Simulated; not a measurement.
# The cost of calculations on Na6O2

Na6O2 has 8 atoms, and is taken here as neutral and with spin multiplicity 1. A run at the CCSD(T)/def2-SVP level (118 basis functions) needed 34 s, on 4 threads of an Intel Xeon Platinum 8259CL (Cascade Lake), building on an earlier run.

Neighbour distances: Na–Na 2.76 to 3.86 Å, Na–O 2.06 to 2.18 Å. Single points, computed with an electronic-structure code. Settings: no search from other starts; started from an earlier run. Each one ran with 4 threads of an Intel Xeon Platinum 8259CL (Cascade Lake).

| Method | Basis | Energy (hartree) | Correlation energy (hartree) | HOMO–LUMO gap (eV) | Dipole (D) | Wall time | Notes |
| --- | --- | --- | --- | --- | --- | --- | --- |
| PBE-D4 | def2-TZVP (254 functions) | −1123.57593 | – | 0.54 | 2.78 | 6.0 s | also forces |
| r²SCAN-D4 | def2-TZVP (254 functions) | −1124.15859 | – | 0.59 | – | 9.5 s |  |
| B3LYP-D4 | def2-TZVP (254 functions) | −1124.50057 | – | 0.96 | – | 8.5 s |  |
| CAM-B3LYP-D4 | def2-TZVP (254 functions) | −1124.30717 | – | 2.02 | – | 9.0 s |  |
| PBE0-D4 | def2-TZVP (254 functions) | −1123.62906 | – | 1.10 | – | 8.5 s |  |
| MP2 | def2-TZVP (254 functions) | −1122.58525 | −1.60287 | – | – | 12 s | 8 frozen orbitals |
| CCSD(T) | def2-SVP (118 functions) | −1120.96813 | −0.51759 | – | – | 34 s | 8 frozen orbitals |

No ratio to PBE-D4/def2-TZVP is drawn for the higher levels, since the runs differ in settings.

The CCSD(T)/def2-SVP run was launched with `dft run in.yaml --threads 4 --pin off --events-out ev --progress --plain --max-ram 4787MiB`.

Times are wall-clock times, each measured once on a host shared with other jobs, which makes it rough. The times of the program are those of a development build of December 2026. Results belong to these settings; their convergence is not shown here.
